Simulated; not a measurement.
# The cost of calculations on Sr2Pd

The system is a crystal of composition Sr2Pd. A relaxation of cell and atoms at the r²SCAN level (12 atoms, 6×8×4 k mesh) took 6.1 min, on 4 threads of an Arm Neoverse V2.

Starting cell: 12 atoms, space group Pnma, edges of 8.323, 4.955 and 9.820 Å, angles of 90°, 33.75 Å³ per atom. Relaxations of cell and atoms, computed with an electronic-structure code. Settings: a 6×8×4 k mesh; no spin polarisation.

| Method | Basis | Relaxed volume (Å³/atom) | Gap (eV) | Wall time | Hardware | Notes |
| --- | --- | --- | --- | --- | --- | --- |
| PBE-D3(BJ) | PAW, 420 eV | 31.45 | none | 15 min | 1 thread, Intel Xeon Platinum 8375C (Ice Lake) | also fields on a grid |
| r²SCAN | PAW, 500 eV | 32.72 | none | 6.1 min | 4 threads, Arm Neoverse V2 |  |

No ratio is drawn from the two times, since the runs differ in hardware and settings.

The r²SCAN run was launched with `dft run input.yaml --threads 4 --pin off --max-ram 8192MiB --backend cpu --events-out ev --progress --plain --runs-dir out`.

Each time is the wall time of a single run on a host shared with other jobs, which makes it rough. The times of the program are those of a development build of December 2026. Results belong to these settings; their convergence is not shown here.
